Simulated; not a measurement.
# BeSnS2: results and run times by method

The system is a crystal of composition BeSnS2. A relaxation of cell and atoms at the r²SCAN+rVV10 level (8 atoms, 6×6×6 k mesh) needed 72 s, on 4 threads of an Arm Neoverse V1. Every run below took under five minutes.

Starting cell: 8 atoms, space group I-42d, edges of 5.836 Å, angles of 113.8°, 113.8° and 101.1°, 18.82 Å³ per atom. Relaxation of cell and atoms, run with an electronic-structure code. Settings: plane waves to 500 eV with PAW; a 6×6×6 k mesh; no spin polarisation. r²SCAN+rVV10 took 72 s on 4 threads of an Arm Neoverse V1. Result: relaxed volume 19.41 Å³/atom, gap 0.43 eV.

Starting cell: 8 atoms, space group I-42d, edges of 7.000 Å, angles of 131.5°, 131.5° and 71.1°, 23.58 Å³ per atom. Relaxation of cell and atoms, run with an electronic-structure code. Settings: plane waves to 420 eV with PAW; a 6×6×6 k mesh; no spin polarisation. PBEsol took 59 s on 4 threads of an Arm Neoverse V1. Result: relaxed volume 18.82 Å³/atom, gap 0.28 eV.

The r²SCAN+rVV10 run was launched with `dft run input.yaml --threads 4 --pin off --max-ram 4608MiB --backend cpu --events-out ev --progress --plain --runs-dir out`.

Times are wall-clock times, each measured once on a host shared with other jobs, which makes it rough. The program was a development build of December 2026, and later builds may differ in speed. Gaps are read on the k mesh, which can miss the band edges. Results belong to these settings; their convergence is not shown here.
